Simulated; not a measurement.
# What PBE and CCSD(T) cost for Si2S2

Si2S2 has 4 atoms, and is taken here with a charge of −1 and with spin multiplicity 2. A run at the CCSD(T)/def2-TZVPPD level (198 basis functions) took 54 s, on 4 threads of an Intel Xeon at 2.5 GHz, building on an earlier run. Every run below took under a minute.

Neighbour distances: Si–S 2.19 Å. Single points, run with an electronic-structure code. Settings: unrestricted; no search from other starts. Each one ran with 4 threads of an Intel Xeon at 2.5 GHz.

| Method | Basis | Energy (hartree) | Correlation energy (hartree) | Wall time | Notes |
| --- | --- | --- | --- | --- | --- |
| PBE-D4 | def2-TZVPD (178 functions) | −1374.91880 | – | 4.2 s | started from an earlier run |
| r²SCAN-D4 | def2-TZVPD (178 functions) | −1375.43086 | – | 9.0 s | started from an earlier run |
| HF | 6-31G (52 functions) | −1372.81467 | – | 0.91 s |  |
| BHLYP-D4 | def2-TZVPD (178 functions) | −1375.52950 | – | 8.5 s | started from an earlier run |
| LC-ωPBE | def2-TZVPD (178 functions) | −1375.08344 | – | 12 s | started from an earlier run |
| r²SCANh-D4 | def2-TZVPD (178 functions) | −1375.42212 | – | 12 s | started from an earlier run |
| PBE-QIDH | def2-TZVPD (178 functions) | −1374.66098 | – | 9.5 s | 20 frozen orbitals; started from an earlier run |
| MP2 | def2-TZVPD (178 functions) | −1373.60519 | −0.55023 | 6.5 s | 20 frozen orbitals; started from an earlier run |
| RPA@PBE | def2-TZVPD (178 functions) | −1373.93045 | −0.92912 | 6.5 s | 20 frozen orbitals; started from an earlier run |
| CCSD(T) | def2-TZVPPD (198 functions) | −1373.68809 | −0.63277 | 54 s | 20 frozen orbitals; started from an earlier run |

No ratio to PBE-D4/def2-TZVPD is drawn for the higher levels, because of different settings or a start from an earlier run. The highest filled level lies above zero in at least one run, where the extra charge is then held only by the finite basis.

The CCSD(T)/def2-TZVPPD run was launched with `dft run in.yaml --threads 4 --pin off --events-out ev --progress --plain --max-ram 3916MiB`.

Times are wall-clock times, each measured once on a shared host, where other jobs can slow it. The times of the program are those of a development build of December 2026. The results hold for the settings shown, and need not be converged.
